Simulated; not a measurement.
# Ge2H5O at 2 levels of theory: results, times and hardware

Ge2H5O has 8 atoms, and is taken here with a charge of +1 and with spin multiplicity 1. A run at the CCSD(T)/def2-SVP level (103 basis functions) took 19 s, on 4 threads of an Arm Neoverse V2. Every run below took under a minute.

Neighbour distances: Ge–O 1.77 to 1.78 Å, Ge–H 1.53 to 1.56 Å. Single points, computed with an electronic-structure code. Hardware for each run: 4 threads of an Arm Neoverse V2.
- revPBE0 (def2-TZVP, 157 functions): 1.3 s; energy −4231.62076 hartree
- CCSD(T) (def2-SVP, 103 functions; 19 frozen orbitals; unrestricted): 19 s; energy −4228.29361 hartree, correlation energy −0.67890 hartree

No cost ratio is given, since the runs differ in settings.

The CCSD(T)/def2-SVP run was launched with `dft run in.yaml --threads 4 --pin off --events-out ev --progress --plain --max-ram 10444MiB`.

Each time is the wall time of a single run on a shared host, where other jobs can slow it. The program was a development build of December 2026, and later builds may differ in speed. Unless noted, its times include a search for a lower state from other starts. Results belong to these settings; their convergence is not shown here.
